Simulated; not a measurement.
# The cost of calculations on SbN

The system is a crystal of composition SbN. A run at the r²SCAN level (4 atoms, 8×8×4 k mesh) finished in 8.6 s, on 1 thread of an Intel Xeon Platinum 8375C (Ice Lake). Every run below took under a minute.

Starting cell: 4 atoms, space group P4/nmm, edges of 3.929, 3.929 and 5.146 Å, angles of 90°, 19.86 Å³ per atom. Relaxation of cell and atoms, run with an electronic-structure code. Settings: plane waves to 420 eV with PAW; a 6×6×4 k mesh; no spin polarisation. PBE took 11 s on 1 thread of an Intel Xeon Platinum 8488C (Sapphire Rapids). Result: relaxed volume 18.47 Å³/atom, no gap.

Another cell: 4 atoms, space group P4/nmm, edges of 3.346, 3.346 and 6.569 Å, angles of 90°, 18.39 Å³ per atom. Single point with forces and stress, computed with an electronic-structure code. Settings: plane waves to 500 eV with PAW; an 8×8×4 k mesh; no spin polarisation. r²SCAN took 8.6 s on 1 thread of an Intel Xeon Platinum 8375C (Ice Lake). Result: gap 1.43 eV, pressure −3.3 GPa, largest force 0.340 eV/Å.

The r²SCAN run was launched with `dft run input.yaml --threads 1 --pin off --max-ram 2560MiB --backend cpu --events-out ev --progress --plain --runs-dir out`.

Each time is the wall time of a single run on a shared host, where other jobs can slow it. The times of the program are those of a development build of December 2026. Gaps are read on the k mesh, which can miss the band edges. The results hold for the settings shown, and need not be converged.
